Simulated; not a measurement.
Timings for CH4AlF: r²SCAN, CCSD(T) and more

CH4AlF (SMILES [CH2]1[F+][AlH2-]1) has 7 atoms, and is taken here as neutral and with spin multiplicity 1. A run at the CCSD(T)/def2-TZVPP level (160 basis functions) finished in 13 s, on 2 threads of an Arm Neoverse V2.

Neighbour distances include: Al–F 1.94 Å, Al–C 1.95 Å, C–F 1.56 Å, Al–H 1.58 Å. Single points, computed with an electronic-structure code. Each one ran with 2 threads of an Arm Neoverse V2.

Method   Basis                       Energy (hartree)  Correlation energy (hartree)  HOMO–LUMO gap (eV)  Dipole (D)  Wall time  Notes
PBE0     def2-TZVPD (156 functions)  −382.54843        –                             7.44                1.77        1.9 s      also forces
CCSD(T)  def2-TZVPP (160 functions)  −382.13862        −0.55455                      –                   –           13 s       7 frozen orbitals

No cost ratio is given, since the runs differ in settings.

Another geometry was used too. Neighbour distances include: Al–F 1.86 Å, Al–C 1.99 Å, C–F 1.53 Å, Al–H 1.54 Å. Single point, computed with an electronic-structure code. Settings: def2-SVP (66 functions); no search from other starts. r²SCAN-D4 took 0.72 s on 2 threads of an Arm Neoverse V2. Result: energy −382.45871 hartree.

The CCSD(T)/def2-TZVPP run was launched with:
    dft run input.yaml --threads 2 --pin off --max-ram 4350MiB --events-out events.jsonl --progress --plain --runs-dir runs

Each time is the wall time of a single run on a shared host, where other jobs can slow it. The program was a development build of December 2026, and later builds may differ in speed. Unless noted, its times include a search for a lower state from other starts. Results belong to these settings; their convergence is not shown here.
